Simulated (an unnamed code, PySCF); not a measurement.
# C4H8BF: results and run times by method

C4H8BF (SMILES C=C(C)B(C)F) has 14 atoms, and is taken here as neutral and with spin multiplicity 1. A run at the CCSD(T)/def2-TZVPP level (298 basis functions) took 9.2 min in the unnamed code, on 4 threads of an Intel Xeon Platinum 8259CL (Cascade Lake). Every run below took under ten minutes.

Neighbour distances: B–F 1.34 Å, C–C 1.34 to 1.50 Å, B–C 1.56 Å, C–H 1.08 to 1.10 Å. Single points, computed with the unnamed code. Each run used 4 threads of an Intel Xeon Platinum 8259CL (Cascade Lake).

| Method | Basis | Energy (hartree) | Correlation energy (hartree) | HOMO–LUMO gap (eV) | Dipole (D) | Wall time | Notes |
| --- | --- | --- | --- | --- | --- | --- | --- |
| LDA | def2-TZVPP (298 functions) | −279.68972 | – | 4.38 | – | 1.7 s |  |
| revPBE-D4 | def2-TZVPP (298 functions) | −282.03854 | – | 4.50 | – | 2.7 s |  |
| B97M-V | def2-TZVPP (298 functions) | −282.08518 | – | 4.95 | – | 9.0 s |  |
| r²SCAN-D4 | def2-TZVPP (298 functions) | −281.94530 | – | 4.89 | 1.49 | 5.0 s | also forces |
| HSE06-D4 | def2-TZVPP (298 functions) | −281.76343 | – | 5.75 | – | 4.2 s |  |
| PBE0-D4 | def2-TZVPP (298 functions) | −281.77974 | – | 6.53 | – | 3.6 s |  |
| r²SCANh-D4 | def2-TZVPP (298 functions) | −281.93408 | – | 5.65 | – | 5.0 s |  |
| B2PLYP | def2-TZVPP (298 functions) | −281.87331 | – | – | – | 7.5 s | 6 frozen orbitals |
| MP2 | def2-QZVPP (582 functions) | −281.52850 | −1.09000 | – | – | 44 s | 6 frozen orbitals |
| RPA@PBE | def2-TZVPP (298 functions) | −282.03396 | −1.66712 | – | – | 7.0 s | 6 frozen orbitals |
| CCSD(T) | def2-TZVPP (298 functions) | −281.53257 | −1.10665 | – | – | 9.2 min | 6 frozen orbitals |

With matching settings and hardware, B2PLYP/def2-TZVPP took about 4.4 times as long as LDA/def2-TZVPP, RPA@PBE/def2-TZVPP about 4.1 times and CCSD(T)/def2-TZVPP about 320 times. No ratio to LDA/def2-TZVPP is drawn for r²SCAN-D4/def2-TZVPP or MP2/def2-QZVPP, since the runs differ in settings.

Another geometry was used too. Neighbour distances: B–F 1.34 Å, C–C 1.34 to 1.50 Å, B–C 1.57 Å, C–H 1.09 to 1.10 Å. NMR calculations, run with PySCF 2.14.0 (with in-house routines). Settings: pcSseg-1 (142 functions); density fitting. Each one ran with 1 thread of an Arm Neoverse N1.

| Method | Mean C shielding (ppm) | Mean H shielding (ppm) | HOMO–LUMO gap (eV) |
| --- | --- | --- | --- |
| PBE | 100.0 | 28.70 | 4.46 |
| B3LYP | 98.7 | 28.91 | 6.09 |

The CCSD(T)/def2-TZVPP run was launched with `dft run in.yaml --threads 4 --pin off --events-out ev --progress --plain --max-ram 10444MiB`.

Each time is the wall time of a single run on a host shared with other jobs, which makes it rough. The times of the unnamed code are those of a development build of December 2026. Unless noted, its times include a search for a lower state from other starts. Results belong to these settings; their convergence is not shown here.
